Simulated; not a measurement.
# The cost of calculations on CH7FN2Si

CH7FN2Si (SMILES C[NH+]=[Si-]F.N) has 12 atoms, and is taken here as neutral and with spin multiplicity 1. A run at the r²SCAN-D4/def2-SVP level (109 basis functions) took 2.2 s, on 2 threads of an Arm Neoverse V1. Every run below took under ten seconds.

Neighbour distances include: Si–F 1.66 Å, Si–N 1.71 Å, C–N 1.43 Å, N–H 1.01 Å. No bond of normal length joins CH4FNSi and NH3, which come within 2.49 Å. Single points, computed with an electronic-structure code. Each run used 2 threads of an Arm Neoverse V1.
- r²SCAN-D4 (def2-SVP, 109 functions; no search from other starts): 2.2 s; energy −540.77394 hartree
- HF (STO-3G, 36 functions): 0.16 s; energy −532.59820 hartree

No ratio is drawn from the two times, since the runs differ in settings.

The r²SCAN-D4/def2-SVP run was launched with `dft run input.yaml --threads 2 --pin off --max-ram 4350MiB --events-out events.jsonl --progress --plain --runs-dir runs`.

Each time is the wall time of a single run on a shared host, where other jobs can slow it. The times of the program are those of a development build of December 2026. Unless noted, its times include a search for a lower state from other starts. The results hold for the settings shown, and need not be converged.
